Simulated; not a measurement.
# K2IF at 5 levels of theory: results, times and hardware

The system is a crystal of composition K2IF. A run at the G₀W₀@PBE level (4 atoms, 4×4×2 k mesh) took 4.4 min, on 2 threads of an Arm Neoverse V2. Every run below took under five minutes.

Cell: 4 atoms, space group P4/mmm, edges of 4.647, 4.647 and 6.565 Å, angles of 90°, 35.45 Å³ per atom. Single points, run with an electronic-structure code. Settings: no spin polarisation. Hardware for each run: 2 threads of an Arm Neoverse V2.
- PBE (plane waves to 420 eV with PAW; 6×6×4 mesh; also forces, stress and bands on a path): 6.9 s; gap 4.11 eV, pressure 0.5 GPa
- r²SCAN (plane waves to 500 eV with PAW; 6×6×4 mesh; also forces, stress, bands on a path and fields on a grid): 11 s; gap 4.75 eV, pressure 0.0 GPa
- HSE06 (plane waves to 420 eV with PAW; 4×4×4 mesh; also forces, stress and bands on a path): 1.7 min; gap 5.41 eV, pressure 0.3 GPa
- PBE0 (plane waves to 420 eV with PAW; 4×4×4 mesh; also forces, stress and bands on a path): 1.7 min; gap 6.13 eV, pressure 0.3 GPa
- G₀W₀@PBE (plane waves to 420 eV with PAW; 4×4×2 mesh; 423 empty bands; screening to 120 eV; contour deformation): 4.4 min; gap 6.62 eV

No ratio to PBE is drawn for the higher levels, since the runs differ in settings. The 6.62 eV of G₀W₀@PBE is a quasiparticle gap; its starting point has 4.11 eV.

Starting cell: 4 atoms, space group P4/mmm, edges of 4.701, 4.701 and 6.637 Å, angles of 90°, 36.66 Å³ per atom. Relaxation of cell and atoms, run with an electronic-structure code. Settings: plane waves to 500 eV with PAW; a 6×6×4 k mesh; no spin polarisation. r²SCAN took 28 s on 2 threads of an Arm Neoverse V2. Result: relaxed volume 35.45 Å³/atom, gap 4.75 eV.

The G₀W₀@PBE run was launched with `dft run input.yaml --threads 2 --pin off --max-ram 2211MiB --backend cpu --events-out ev --progress --plain --runs-dir out`.

Each time is the wall time of a single run on a host shared with other jobs, which makes it rough. The times of the program are those of a development build of December 2026. Gaps are read on the k mesh, which can miss the band edges. The results hold for the settings shown, and need not be converged.
